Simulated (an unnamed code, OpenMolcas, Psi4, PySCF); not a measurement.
# Timings for CH4BFOSi: PBE, CCSD(T) and more

CH4BFOSi has 9 atoms, and is taken here with a charge of +1 and with spin multiplicity 2. A run at the CCSD(T)/def2-SVP level (94 basis functions) took 3.0 min in the unnamed code, on 1 thread of an Arm Neoverse V2.

Neighbour distances include: Si–F 1.61 Å, B–Si 2.00 Å, C–O 1.23 Å, B–C 1.52 Å. Single points, run with the unnamed code. Settings: def2-SVP (94 functions); unrestricted. Each one ran with 1 thread of an Arm Neoverse V2.

| Method | Energy (hartree) | Correlation energy (hartree) | Wall time | Notes |
| --- | --- | --- | --- | --- |
| PBE | −528.85945 | – | 20 s |  |
| revPBE | −529.14521 | – | 16 s |  |
| r²SCAN | −529.12152 | – | 49 s |  |
| HF | −527.48655 | – | 9.3 s |  |
| B3LYP | −529.28849 | – | 24 s |  |
| PBE0 | −528.87963 | – | 26 s |  |
| ωB97M-V | −529.15011 | – | 4.5 min |  |
| PBE-QIDH | −528.67699 | – | 26 s | 9 frozen orbitals |
| MP2 | −528.10536 | −0.61881 | 7.2 s | 9 frozen orbitals |
| RPA@PBE | −528.49318 | −1.10608 | 41 s | 9 frozen orbitals |
| CCSD(T) | −528.18600 | −0.69945 | 3.0 min | 9 frozen orbitals |

No ratio to PBE is drawn for the higher levels, because of different settings or searches for a lower state. MP2 gives 88 % of the correlation energy of CCSD(T). The T1 diagnostic reaches 0.045, so coupled cluster is less dependable here than usual.

The geometry is the same as above. Single points, run with Psi4 1.11. Settings: def2-SVP (94 functions); unrestricted.

| Method | Energy (hartree) | Correlation energy (hartree) | Hardware | Notes |
| --- | --- | --- | --- | --- |
| HF | −527.48655 | – | 1 thread, AMD EPYC 7571 |  |
| DSD-PBEP86 | −528.50425 | – | 1 thread, Intel Xeon Platinum 8488C (Sapphire Rapids) | 9 frozen orbitals; density fitting for correlation |
| MP2 | −528.10536 | −0.61881 | 1 thread, AMD EPYC 7571 | 9 frozen orbitals |
| MP3 | −528.14062 | −0.65407 | 1 thread, Intel Xeon Platinum 8488C (Sapphire Rapids) | 9 frozen orbitals |

No ratio to HF is drawn for DSD-PBEP86, MP2 or MP3, since the runs differ in hardware or settings.

The geometry is the same as above. Single points, run with OpenMolcas 26.06. Settings: def2-SVP (94 functions); unrestricted. Each one ran with 1 thread of an Intel Xeon Platinum 8375C (Ice Lake).

| Method | Energy (hartree) |
| --- | --- |
| PBE | −528.85945 |
| r²SCAN | −529.12153 |
| HF | −527.48655 |
| B3LYP | −529.28849 |

The geometry is the same as above. Single points, run with PySCF 2.14.0. Settings: def2-SVP (94 functions); unrestricted. Hardware for each run: 1 thread of an Intel Xeon Platinum 8375C (Ice Lake).

| Method | Energy (hartree) | Correlation energy (hartree) | Notes |
| --- | --- | --- | --- |
| PBE | −528.85945 | – |  |
| r²SCAN | −529.12152 | – |  |
| PBE0 | −528.87963 | – |  |
| CCSD(T) | −528.18600 | −0.69945 | 9 frozen orbitals |

The T1 diagnostic reaches 0.045, so coupled cluster is less dependable here than usual.

The CCSD(T) (unnamed code) run was launched with `dft run input.yaml --threads 1 --pin off --max-ram 3480MiB --events-out events.jsonl --progress --plain --runs-dir runs`.

Each time is the wall time of a single run on a shared host, where other jobs can slow it. The times of the unnamed code are those of a development build of December 2026. Unless noted, its times include a search for a lower state from other starts. The results hold for the settings shown, and need not be converged.
